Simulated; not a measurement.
How long does PBE0 take for CHOSi2?

CHOSi2 (SMILES c1[si]2o[si-]1-2) has 5 atoms, and is taken here with a charge of −1 and with spin multiplicity 3, which need not be its ground state. A run at the PBE0/def2-TZVPD level (172 basis functions) finished in 8.7 s, on 1 thread of an Intel Xeon 6975P-C (Granite Rapids).

Neighbour distances: Si–Si 2.59 Å, Si–O 1.73 Å, Si–C 1.83 to 1.84 Å, C–H 1.11 Å. Single points, computed with an electronic-structure code. Settings: unrestricted. Each run used 1 thread of an Intel Xeon 6975P-C (Granite Rapids).

Method     Basis                     Energy (hartree)  Wall time  Notes
r²SCAN-D4  def2-SVPD (99 functions)  −692.53198        2.5 s      no search from other starts
HF         STO-3G (29 functions)     −682.72207        0.44 s

No ratio is drawn from the two times, since the runs differ in settings. The highest filled level lies above zero in at least one run, where the extra charge is then held only by the finite basis. ⟨S²⟩ of the unrestricted determinant reaches 2.48, against 2.00 for a pure spin state.

Another geometry was used too. Neighbour distances: Si–Si 2.52 Å, Si–O 1.77 Å, Si–C 1.82 Å, C–H 1.10 Å. Single point, run with an electronic-structure code. Settings: def2-TZVPD (172 functions); unrestricted. PBE0 took 8.7 s on 1 thread of an Intel Xeon 6975P-C (Granite Rapids). Result: energy −692.59427 hartree.

The PBE0/def2-TZVPD run was launched with:
    dft run input.yaml --threads 1 --pin off --max-ram 2610MiB --events-out events.jsonl --progress --plain --runs-dir runs

Times are wall-clock times, each measured once on a host shared with other jobs, which makes it rough. The times of the program are those of a development build of December 2026. Unless noted, its times include a search for a lower state from other starts. Results belong to these settings; their convergence is not shown here.
